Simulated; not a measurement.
# What PBE and CCSDT(Q) cost for SiHO2

SiHO2 has 4 atoms, and is taken here with a charge of +1 and with spin multiplicity 3, which need not be its ground state. A run at the CCSDT(Q)/cc-pVTZ level (108 basis functions) took 4.6 min, on one NVIDIA H100 GPU and 2 threads of an AMD EPYC 7R13 (Zen 3). Every run below took under five minutes.

Neighbour distances: Si–O 1.67 Å, Si–H 1.52 Å. Single points, computed with an electronic-structure code. Settings: unrestricted.

| Method | Basis | Energy (hartree) | Correlation energy (hartree) | Wall time | Hardware | Notes |
| --- | --- | --- | --- | --- | --- | --- |
| PBE | cc-pVTZ (108 functions) | −439.82448 | – | 16 s | 1 × NVIDIA H100 + 2 threads, AMD EPYC 7R13 (Zen 3) |  |
| r²SCAN | cc-pVTZ (108 functions) | −440.02978 | – | 13 s | 1 × NVIDIA H100 + 2 threads, AMD EPYC 7R13 (Zen 3) | also forces |
| HF | cc-pVTZ (108 functions) | −438.89847 | – | 8.5 s | 1 thread, AMD EPYC 7R13 (Zen 3) |  |
| B3LYP | cc-pVTZ (108 functions) | −440.14008 | – | 10 s | 1 × NVIDIA H100 + 2 threads, AMD EPYC 7R13 (Zen 3) |  |
| CAM-B3LYP | cc-pVTZ (108 functions) | −440.07530 | – | 14 s | 1 × NVIDIA H100 + 2 threads, AMD EPYC 7R13 (Zen 3) |  |
| ωB97M-V | cc-pVTZ (108 functions) | −440.06033 | – | 23 s | 1 × NVIDIA H100 + 2 threads, AMD EPYC 7R13 (Zen 3) | also forces |
| B2PLYP | cc-pVTZ (108 functions) | −439.90710 | – | 29 s | 1 × NVIDIA H100 + 2 threads, AMD EPYC 7R13 (Zen 3) | 7 frozen orbitals |
| MP2 | cc-pVDZ (51 functions) | −439.18493 | −0.36436 | 0.39 s | 1 thread, Arm Neoverse V1 | 7 frozen orbitals; no search from other starts |
| RPA@PBE | cc-pVTZ (108 functions) | −439.66616 | −0.87638 | 31 s | 1 × NVIDIA H100 + 2 threads, AMD EPYC 7R13 (Zen 3) | 7 frozen orbitals |
| CCSD(T) | cc-pVTZ (108 functions) | −439.42035 | −0.52187 | 11 s | 1 × NVIDIA H100 + 2 threads, AMD EPYC 7R13 (Zen 3) | 7 frozen orbitals; also forces |
| CCSD(T) | def2-QZVPP (214 functions) | −439.47895 | −0.55745 | 67 s | 4 threads, Arm Neoverse V2 | 7 frozen orbitals |
| CCSDT(Q) | cc-pVTZ (108 functions) | −439.42467 | −0.52619 | 4.6 min | 1 × NVIDIA H100 + 2 threads, AMD EPYC 7R13 (Zen 3) | 7 frozen orbitals |

No ratio to PBE/cc-pVTZ is drawn for the higher levels, because of different hardware or settings or searches for a lower state. CCSDT(Q)/cc-pVTZ lies 4.32 millihartree below CCSD(T)/cc-pVTZ.

The CCSDT(Q)/cc-pVTZ run was launched with `dft run in.yaml --threads 2 --pin off --events-out ev --progress --plain --max-ram 24576MiB --backend cuda --devices 0, --max-vram 18GiB`.

Times are wall-clock times, each measured once on a shared host, where other jobs can slow it. Other jobs may have used the GPU too. The times of the program are those of a development build of December 2026. Unless noted, its times include a search for a lower state from other starts. Results belong to these settings; their convergence is not shown here.
